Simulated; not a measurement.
# How long does CCSD(T) take for C4H4BrFO?

C4H4BrFO (SMILES FC1C=C(Br)OC1) has 11 atoms, and is taken here as neutral and with spin multiplicity 1. A run at the CCSD(T)/def2-SVP level (136 basis functions) finished in 38 s, on 4 threads of an Arm Neoverse V1. Every run below took under a minute.

Neighbour distances include: C–Br 1.86 Å, C–F 1.39 Å, C–O 1.34 to 1.43 Å, C–C 1.34 to 1.53 Å. Single points, run with an electronic-structure code. Each run used 4 threads of an Arm Neoverse V1.

| Method | Basis | Energy (hartree) | Correlation energy (hartree) | Wall time | Notes |
| --- | --- | --- | --- | --- | --- |
| MP2 | def2-TZVPP (290 functions) | −2902.00445 | −1.39552 | 12 s | 15 frozen orbitals |
| CCSD(T) | def2-SVP (136 functions) | −2901.09210 | −1.19055 | 38 s | 15 frozen orbitals |

No cost ratio is given, since the runs differ in settings.

Another geometry was used too. Neighbour distances include: C–Br 1.86 Å, C–F 1.39 Å, C–O 1.35 to 1.43 Å, C–C 1.33 to 1.54 Å. Single point, run with an electronic-structure code. Settings: def2-SVP (136 functions); no search from other starts. r²SCAN-D4 took 2.1 s on 4 threads of an Arm Neoverse V1. Result: energy −2903.27782 hartree.

The CCSD(T)/def2-SVP run was launched with `dft run input.yaml --threads 4 --pin off --max-ram 7830MiB --events-out events.jsonl --progress --plain --runs-dir runs`.

Each time is the wall time of a single run on a host shared with other jobs, which makes it rough. The times of the program are those of a development build of December 2026. Unless noted, its times include a search for a lower state from other starts. The results hold for the settings shown, and need not be converged.
